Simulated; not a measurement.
# What PBE and CCSD(T) cost for CH3NSSi

CH3NSSi has 7 atoms, and is taken here with a charge of +1 and with spin multiplicity 2. A run at the CCSD(T)/def2-TZVPP level (188 basis functions) needed 11 min, on 2 threads of an Arm Neoverse V1.

Neighbour distances include: C–S 1.72 Å, Si–N 1.78 Å, Si–C 1.78 Å, C–N 1.28 Å. Single points, computed with an electronic-structure code. Settings: unrestricted. Each one ran with 2 threads of an Arm Neoverse V1.

| Method | Basis | Energy (hartree) | Correlation energy (hartree) | Wall time | Notes |
| --- | --- | --- | --- | --- | --- |
| PBE-D4 | def2-TZVPP (188 functions) | −781.60395 | – | 6.0 s |  |
| r²SCAN-D4 | def2-TZVPP (188 functions) | −781.92411 | – | 14 s |  |
| B3LYP-D4 | def2-TZVPP (188 functions) | −782.07247 | – | 9.0 s |  |
| PBE0-D4 | def2-TZVPP (188 functions) | −781.65891 | – | 9.0 s |  |
| ωB97M-V | def2-TZVPP (188 functions) | −781.94923 | – | 30 s |  |
| B2PLYP | def2-TZVPP (188 functions) | −781.70435 | – | 19 s | 12 frozen orbitals |
| MP2 | def2-QZVPP (344 functions) | −780.90521 | −0.63983 | 58 s | 12 frozen orbitals |
| CCSD(T) | def2-TZVPP (188 functions) | −780.91296 | −0.67209 | 11 min | 12 frozen orbitals |

No ratio to PBE-D4/def2-TZVPP is drawn for the higher levels, because of different settings or searches for a lower state.

The CCSD(T)/def2-TZVPP run was launched with `dft run in.yaml --threads 2 --pin off --events-out ev --progress --plain --max-ram 4352MiB`.

Each time is the wall time of a single run on a host shared with other jobs, which makes it rough. The program was a development build of December 2026, and later builds may differ in speed. Unless noted, its times include a search for a lower state from other starts. The results hold for the settings shown, and need not be converged.
